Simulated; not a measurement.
The cost of calculations on Si10SbO24

The system is a supercell of composition Si10SbO24 with a charge of −1 per cell. A run at the HSE06 level (35 atoms, 1×1×1 shifted k mesh) needed 8.0 s, on one NVIDIA H100 GPU and 4 threads of an AMD EPYC 7R13 (Zen 3). Every run below took under a minute.

Cell: 35 atoms, edges of 9.902, 9.902 and 5.443 Å, angles of 90°, 90° and 120°, 13.20 Å³ per atom. Single points with forces, populations and analysis of states, computed with an electronic-structure code. Settings: a 1×1×1 shifted k mesh; no spin polarisation; symmetry off.

Method  Basis        Gap (eV)  Largest force (eV/Å)  Wall time  Hardware
r²SCAN  PAW, 500 eV  2.14      0.508                 14 s       4 threads, AMD EPYC 7R13 (Zen 3)
HSE06   PAW, 420 eV  3.37      0.743                 8.0 s      1 × NVIDIA H100 + 4 threads, AMD EPYC 7R13 (Zen 3)

No ratio is drawn from the two times, since the runs differ in hardware and settings. The forces show that the atoms are well away from equilibrium.

The HSE06 run was launched with:
    dft run in.yaml --threads 4 --pin off --max-ram 42750MiB --runs-dir r --events-out ev --progress --plain --backend cuda --devices 0, --max-vram 37GiB

Each time is the wall time of a single run on a host shared with other jobs, which makes it rough. Other jobs may have used the GPU too. The times of the program are those of a development build of December 2026. Gaps lie between the cell's highest filled and lowest empty level on the k mesh. The 1×1×1 mesh is coarse, and a denser one would cost more. The results hold for the settings shown, and need not be converged.
